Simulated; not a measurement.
# What PBE and r²SCAN cost for LuAg4

The system is a crystal of composition LuAg4. A relaxation of cell and atoms at the r²SCAN level (5 atoms, 6×6×6 k mesh) finished in 1.9 min, on 2 threads of an Intel Xeon Platinum 8259CL (Cascade Lake).

Starting cell: 5 atoms, space group I4/m, edges of 4.201, 5.207 and 5.207 Å, angles of 99.4°, 113.8° and 66.2°, 19.07 Å³ per atom. Relaxations of cell and atoms, run with an electronic-structure code. Settings: a 6×6×6 k mesh; no spin polarisation. Hardware for each run: 2 threads of an Intel Xeon Platinum 8259CL (Cascade Lake).
- PBE (plane waves to 420 eV with PAW): 55 s; relaxed volume 19.23 Å³/atom, no gap
- PBEsol (plane waves to 420 eV with PAW): 60 s; relaxed volume 18.04 Å³/atom, no gap
- r²SCAN (plane waves to 500 eV with PAW): 1.9 min; relaxed volume 18.62 Å³/atom, no gap

No ratio to PBE is drawn for r²SCAN, since the runs differ in settings.

The r²SCAN run was launched with `dft run input.yaml --threads 2 --pin off --max-ram 5632MiB --backend cpu --events-out ev --progress --plain --runs-dir out`.

Each time is the wall time of a single run on a host shared with other jobs, which makes it rough. The times of the program are those of a development build of December 2026. The results hold for the settings shown, and need not be converged.
